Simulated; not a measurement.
Timings for Hf31CuO63: PBE, HSE06 and more

The system is a supercell of composition Hf31CuO63 with a charge of −1 per cell. A run at the HSE06 level (95 atoms, 1×1×1 k mesh) needed 26 s, on one NVIDIA H100 GPU and 4 threads of an AMD EPYC 7R13 (Zen 3), building on an earlier run.

Cell: 95 atoms, edges of 10.589, 11.438 and 10.203 Å, angles of 90°, 90° and 62.4°, 11.53 Å³ per atom. Single points with forces, run with an electronic-structure code. Settings: a 1×1×1 k mesh; no spin polarisation. Each run used one NVIDIA H100 GPU and 4 threads of an AMD EPYC 7R13 (Zen 3).

Method  Basis                         Gap (eV)  Largest force (eV/Å)  Wall time  Notes
PBE     PAW (an earlier set), 420 eV  1.48      0.013                 4.0 s      started from an earlier run
r²SCAN  PAW (an earlier set), 500 eV  1.66      0.161                 7.8 s
HSE06   PAW (an earlier set), 420 eV  2.95      0.483                 26 s       started from an earlier run; also populations and analysis of states

No ratio to PBE is drawn for r²SCAN or HSE06, since the runs differ in settings. The gap is 1.47 eV wider with HSE06 than with PBE.

Times are wall-clock times, each measured once on a host shared with other jobs, which makes it rough. Other jobs may have used the GPU too. The times of the program are those of a development build of December 2026. Gaps lie between the cell's highest filled and lowest empty level on the k mesh. Results belong to these settings; their convergence is not shown here.
